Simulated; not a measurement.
# C6H4Sn at 11 levels of theory: results, times and hardware

C6H4Sn (SMILES C#[C][SnH]([C]#C)[C]#C) has 11 atoms, and is taken here as neutral and with spin multiplicity 1. A run at the CCSD(T)/def2-TZVPP level (292 basis functions) took 18 min, on 4 threads of an Arm Neoverse V1.

Neighbour distances: Sn–C 2.07 Å, C–C 1.21 Å, Sn–H 1.69 Å, C–H 1.07 Å. Single points, run with an electronic-structure code. Settings: core potential. Each run used 4 threads of an Arm Neoverse V1.

| Method | Basis | Energy (hartree) | Correlation energy (hartree) | HOMO–LUMO gap (eV) | Dipole (D) | Wall time | Notes |
| --- | --- | --- | --- | --- | --- | --- | --- |
| LDA | def2-TZVPP (292 functions) | −442.70901 | – | 5.70 | – | 1.7 s |  |
| revPBE-D4 | def2-TZVPP (292 functions) | −445.21556 | – | 5.76 | – | 2.8 s |  |
| B97M-V | def2-TZVPP (292 functions) | −445.21921 | – | 6.15 | – | 12 s |  |
| r²SCAN-D4 | def2-TZVPP (292 functions) | −445.14470 | – | 6.18 | 0.02 | 6.5 s | also forces |
| HSE06-D4 | def2-TZVPP (292 functions) | −444.90954 | – | 7.07 | – | 4.8 s |  |
| PBE0-D4 | def2-TZVPP (292 functions) | −444.92496 | – | 7.85 | – | 4.3 s |  |
| ωB97X-V | def2-TZVPP (292 functions) | −445.11987 | – | 12.36 | – | 11 s |  |
| B2PLYP | def2-TZVPP (292 functions) | −444.80928 | – | – | – | 9.0 s | 10 frozen orbitals |
| MP2 | def2-QZVPP (544 functions) | −444.27017 | −1.48011 | – | – | 33 s | 10 frozen orbitals |
| RPA@PBE | def2-TZVPP (292 functions) | −444.57045 | −1.86220 | – | – | 9.0 s | 10 frozen orbitals |
| CCSD(T) | def2-TZVPP (292 functions) | −444.07029 | −1.29087 | – | – | 18 min | 10 frozen orbitals |

With matching settings and hardware, B2PLYP/def2-TZVPP took about 5.3 times as long as LDA/def2-TZVPP, RPA@PBE/def2-TZVPP about 5.3 times and CCSD(T)/def2-TZVPP about 640 times. No ratio to LDA/def2-TZVPP is drawn for r²SCAN-D4/def2-TZVPP or MP2/def2-QZVPP, since the runs differ in settings.

The CCSD(T)/def2-TZVPP run was launched with `dft run in.yaml --threads 4 --pin off --events-out ev --progress --plain --max-ram 11315MiB`.

Each time is the wall time of a single run on a shared host, where other jobs can slow it. The program was a development build of December 2026, and later builds may differ in speed. Unless noted, its times include a search for a lower state from other starts. The results hold for the settings shown, and need not be converged.
